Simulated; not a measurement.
# SrOs: results and run times by method

The system is a crystal of composition SrOs. A run at the r²SCAN level (2 atoms, 10×10×10 k mesh) needed 4.6 s, on 2 threads of an Arm Neoverse V1.

Cell: 2 atoms, space group Pm-3m, edges of 3.600 Å, angles of 90°, 23.34 Å³ per atom. Single points with forces, stress and populations, computed with an electronic-structure code. Settings: a 10×10×10 k mesh; no spin polarisation. Hardware for each run: 2 threads of an Arm Neoverse V1.

| Method | Basis | Gap (eV) | Pressure (GPa) | Wall time | Notes |
| --- | --- | --- | --- | --- | --- |
| LDA | PAW, 420 eV | none | −6.6 | 1.7 s |  |
| PBEsol | PAW, 420 eV | none | −4.1 | 1.8 s |  |
| r²SCAN | PAW, 500 eV | none | −0.9 | 4.6 s | also fields on a grid |

No ratio to LDA is drawn for r²SCAN, since the runs differ in settings.

The r²SCAN run was launched with `dft run input.yaml --threads 2 --pin off --max-ram 2662MiB --backend cpu --events-out ev --progress --plain --runs-dir out`.

Times are wall-clock times, each measured once on a shared host, where other jobs can slow it. The times of the program are those of a development build of December 2026. The results hold for the settings shown, and need not be converged.
